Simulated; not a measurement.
# C12H9N5S3: results and run times by method

C12H9N5S3 (SMILES CN(C)c1ncc(-c2ncc(-c3ncc(C#N)s3)s2)s1) has 29 atoms, and is taken here as neutral and with spin multiplicity 3, which need not be its ground state. A run at the PBE0-D4/def2-TZVP level (692 basis functions) needed 8.0 s, on one NVIDIA H100 GPU and 2 threads of an AMD EPYC 7R13 (Zen 3).

Neighbour distances: C–S 1.75 to 1.78 Å, C–N 1.18 to 1.45 Å, C–C 1.39 to 1.44 Å, C–H 1.10 to 1.11 Å. Single points, run with an electronic-structure code. Settings: def2-TZVP (692 functions); unrestricted; no search from other starts; density fitting. Each one ran with one NVIDIA H100 GPU and 2 threads of an AMD EPYC 7R13 (Zen 3).
- PBE-D4 (started from an earlier run): 6.5 s; energy −1929.92914 hartree
- PBE0-D4: 8.0 s; energy −1930.01615 hartree

No ratio is drawn from the two times, since the runs differ in settings.

The PBE0-D4 run was launched with `dft run in.yaml --threads 2 --pin off --events-out ev --progress --plain --max-ram 32768MiB --backend cuda --devices 0, --max-vram 18GiB`.

Times are wall-clock times, each measured once on a host shared with other jobs, which makes it rough. Other jobs may have used the GPU too. The times of the program are those of a development build of December 2026. Results belong to these settings; their convergence is not shown here.
